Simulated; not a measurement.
# Timings for GeSiH3OF3: HF and r²SCAN

GeSiH3OF3 (SMILES [OH][GeH]([F])[SiH](F)F) has 9 atoms, and is taken here as neutral and with spin multiplicity 1. A run at the r²SCAN-D4/def2-SVP level (121 basis functions) took 1.1 s, on 2 threads of an Intel Xeon 6975P-C (Granite Rapids). Every run below took under ten seconds.

Neighbour distances include: Ge–Si 2.34 Å, Ge–F 1.78 Å, Ge–O 1.73 Å, Si–F 1.59 to 1.60 Å. Single points, run with an electronic-structure code. Each run used 2 threads of an Intel Xeon 6975P-C (Granite Rapids).

| Method | Basis | Energy (hartree) | HOMO–LUMO gap (eV) | Wall time | Notes |
| --- | --- | --- | --- | --- | --- |
| r²SCAN-D4 | def2-SVP (121 functions) | −2742.38204 | 5.91 | 1.1 s | no search from other starts |
| HF | STO-3G (50 functions) | −2707.12546 | – | 0.20 s |  |

No ratio is drawn from the two times, since the runs differ in settings.

The r²SCAN-D4/def2-SVP run was launched with `dft run input.yaml --threads 2 --pin off --max-ram 5220MiB --events-out events.jsonl --progress --plain --runs-dir runs`.

Each time is the wall time of a single run on a shared host, where other jobs can slow it. The times of the program are those of a development build of December 2026. Unless noted, its times include a search for a lower state from other starts. Results belong to these settings; their convergence is not shown here.
